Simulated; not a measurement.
# How long does CCSD(T) take for C2H4OSSe?

C2H4OSSe (SMILES COC(S)=[Se]) has 9 atoms, and is taken here as neutral and with spin multiplicity 1. A run at the CCSD(T)/def2-TZVPP level (239 basis functions) needed 4.0 min, on 4 threads of an Arm Neoverse V1. Every run below took under five minutes.

Neighbour distances include: C–Se 1.79 Å, C–S 1.74 Å, C–O 1.32 to 1.42 Å, S–H 1.34 Å. Single points, run with an electronic-structure code. Each run used 4 threads of an Arm Neoverse V1.

| Method | Basis | Energy (hartree) | Correlation energy (hartree) | HOMO–LUMO gap (eV) | Dipole (D) | Wall time | Notes |
| --- | --- | --- | --- | --- | --- | --- | --- |
| LDA | def2-TZVPP (239 functions) | −2947.60308 | – | 2.77 | – | 1.4 s |  |
| revPBE-D4 | def2-TZVPP (239 functions) | −2953.35668 | – | 2.81 | – | 2.5 s |  |
| B97M-V | def2-TZVPP (239 functions) | −2953.08247 | – | 3.25 | – | 12 s |  |
| r²SCAN-D4 | def2-TZVPP (239 functions) | −2953.52722 | – | 3.11 | 1.76 | 6.0 s | also forces |
| BHLYP-D4 | def2-TZVPP (239 functions) | −2953.54595 | – | 6.66 | – | 4.3 s |  |
| HSE06-D4 | def2-TZVPP (239 functions) | −2953.04176 | – | 3.95 | – | 4.5 s |  |
| PBE0-D4 | def2-TZVPP (239 functions) | −2953.05396 | – | 4.72 | – | 4.3 s |  |
| PBE-QIDH | def2-TZVPP (239 functions) | −2952.61893 | – | – | – | 7.0 s | 17 frozen orbitals |
| MP2 | def2-QZVPP (450 functions) | −2951.78489 | −1.37297 | – | – | 50 s | 17 frozen orbitals |
| RPA@PBE | def2-TZVPP (239 functions) | −2951.87125 | −1.59623 | – | – | 12 s | 17 frozen orbitals |
| CCSD(T) | def2-TZVPP (239 functions) | −2951.43582 | −1.08939 | – | – | 4.0 min | 17 frozen orbitals |

With matching settings and hardware, PBE-QIDH/def2-TZVPP took about 4.8 times as long as LDA/def2-TZVPP, RPA@PBE/def2-TZVPP about 7.9 times and CCSD(T)/def2-TZVPP about 170 times. No ratio to LDA/def2-TZVPP is drawn for r²SCAN-D4/def2-TZVPP or MP2/def2-QZVPP, since the runs differ in settings.

The CCSD(T)/def2-TZVPP run was launched with `dft run in.yaml --threads 4 --pin off --events-out ev --progress --plain --max-ram 10444MiB`.

Times are wall-clock times, each measured once on a shared host, where other jobs can slow it. The program was a development build of December 2026, and later builds may differ in speed. Unless noted, its times include a search for a lower state from other starts. The results hold for the settings shown, and need not be converged.
